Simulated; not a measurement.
# C3H2Na at 2 levels of theory: results, times and hardware

C3H2Na (SMILES [CH]1[C+]2[Na-][CH]12) has 6 atoms, and is taken here as neutral and with spin multiplicity 2. A run at the r²SCAN-D4/def2-SVP level (67 basis functions) took 9.0 s, on 1 thread of an AMD EPYC (Zen 3).

Neighbour distances: Na–C 2.25 to 2.41 Å, C–C 1.36 to 1.49 Å, C–H 1.07 to 1.08 Å. Single points, computed with an electronic-structure code. Settings: unrestricted. Hardware for each run: 1 thread of an AMD EPYC (Zen 3).

| Method | Basis | Energy (hartree) | Wall time | Notes |
| --- | --- | --- | --- | --- |
| r²SCAN-D4 | def2-SVP (67 functions) | −277.39277 | 9.0 s | no search from other starts |
| HF | STO-3G (26 functions) | −273.00661 | 0.73 s |  |

No ratio is drawn from the two times, since the runs differ in settings.

The r²SCAN-D4/def2-SVP run was launched with `dft run input.yaml --threads 1 --pin off --max-ram 2610MiB --events-out events.jsonl --progress --plain --runs-dir runs`.

Each time is the wall time of a single run on a shared host, where other jobs can slow it. The program was a development build of December 2026, and later builds may differ in speed. Unless noted, its times include a search for a lower state from other starts. The results hold for the settings shown, and need not be converged.
